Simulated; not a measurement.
# K2NaBP2 at 3 levels of theory: results, times and hardware

The system is a crystal of composition K2NaBP2. A run at the HSE06 level (12 atoms, 4×4×2 k mesh) needed 4.0 min, on 4 threads of an Intel Xeon 6975P-C (Granite Rapids).

Cell: 12 atoms, space group C2/m, edges of 6.750, 6.750 and 12.092 Å, angles of 118.3°, 118.3° and 43.3°, 27.11 Å³ per atom. Single points with forces, stress, DOS, Bader charges, populations and fields on a grid, run with an electronic-structure code. Settings: no spin polarisation. Each one ran with 4 threads of an Intel Xeon 6975P-C (Granite Rapids).
- r²SCAN (plane waves to 500 eV with PAW (an earlier set); 6×6×2 mesh; also bands on a path): 59 s; gap 2.13 eV, pressure 0.0 GPa, largest force 0.006 eV/Å
- HSE06 (plane waves to 420 eV with PAW (an earlier set); 4×4×2 mesh; also bands on a path): 4.0 min; gap 2.50 eV, pressure 0.1 GPa, largest force 0.066 eV/Å
- PBE0 (plane waves to 420 eV with PAW (an earlier set); 4×4×2 mesh): 1.8 min; gap 3.17 eV, pressure 0.1 GPa, largest force 0.081 eV/Å

No ratio to r²SCAN is drawn for HSE06 or PBE0, since the runs differ in settings.

Starting cell: 12 atoms, space group C2/m, edges of 6.761, 6.761 and 12.092 Å, angles of 118.5°, 118.5° and 43.4°, 27.16 Å³ per atom. Relaxation of cell and atoms, run with an electronic-structure code. Settings: plane waves to 500 eV with PAW (an earlier set); a 4×4×2 k mesh; no spin polarisation. r²SCAN took 42 s on 4 threads of an Intel Xeon 6975P-C (Granite Rapids). Result: relaxed volume 27.11 Å³/atom, gap 2.13 eV.

The HSE06 run was launched with `dft run input.yaml --threads 4 --pin off --max-ram 10240MiB --backend cpu --events-out ev --progress --plain --runs-dir out`.

Times are wall-clock times, each measured once on a host shared with other jobs, which makes it rough. The program was a development build of December 2026, and later builds may differ in speed. Gaps are read on the k mesh, which can miss the band edges. Results belong to these settings; their convergence is not shown here.
